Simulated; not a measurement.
# How long does r²SCAN take for IrPt6Ge?

The system is a crystal of composition IrPt6Ge. A run at the r²SCAN level (8 atoms, 8×8×4 k mesh) took 62 s, on 1 thread of an Arm Neoverse V1.

Cell: 8 atoms, space group P4/mmm, edges of 3.932, 3.932 and 8.001 Å, angles of 90°, 15.46 Å³ per atom. Single points with forces and stress, run with an electronic-structure code. Settings: no spin polarisation. Each run used 1 thread of an Arm Neoverse V1.

| Method | Basis | k mesh | Gap (eV) | Pressure (GPa) | Largest force (eV/Å) | Wall time |
| --- | --- | --- | --- | --- | --- | --- |
| PBE | PAW, 420 eV | 6×6×4 | none | 0.2 | 0.015 | 18 s |
| r²SCAN | PAW, 500 eV | 8×8×4 | none | −6.0 | 0.004 | 62 s |

No ratio is drawn from the two times, since the runs differ in settings.

The r²SCAN run was launched with `dft run input.yaml --threads 1 --pin off --max-ram 2560MiB --backend cpu --events-out ev --progress --plain --runs-dir out`.

Each time is the wall time of a single run on a shared host, where other jobs can slow it. The times of the program are those of a development build of December 2026. Results belong to these settings; their convergence is not shown here.
